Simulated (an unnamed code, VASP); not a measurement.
# Cs2GeSe3 at 2 levels of theory: results, times and hardware

The system is a crystal of composition Cs2GeSe3. A relaxation of cell and atoms at the r²SCAN+rVV10 level (6 atoms, 6×6×6 k mesh) finished in 1.7 min in the unnamed code, on 2 threads of an AMD EPYC 9R45 (Zen 5).

Starting cell: 6 atoms, space group Immm, edges of 9.150 Å, angles of 147.6°, 146.5° and 47.3°, 37.61 Å³ per atom. Relaxation of cell and atoms, computed with the unnamed code. Further output: fields on a grid. Settings: plane waves to 500 eV with PAW; a 6×6×6 k mesh; no spin polarisation. r²SCAN+rVV10 took 1.7 min on 2 threads of an AMD EPYC 9R45 (Zen 5). Result: relaxed volume 37.83 Å³/atom, no gap.

The cell is the same as at the start above. Single point with forces and stress, computed with VASP 6.6.1. Settings: plane waves to 500 eV with PAW (Cs_sv, Ge_d, Se); a 6×6×6 k mesh; no spin polarisation; PBEsol. Result: no gap, pressure 0.1 GPa, largest force 0.012 eV/Å.

The r²SCAN+rVV10 run was launched with `dft run input.yaml --threads 2 --pin off --max-ram 2211MiB --backend cpu --events-out ev --progress --plain --runs-dir out`.

Each time is the wall time of a single run on a host shared with other jobs, which makes it rough. The unnamed code was a development build of December 2026, and later builds may differ in speed. Results belong to these settings; their convergence is not shown here.
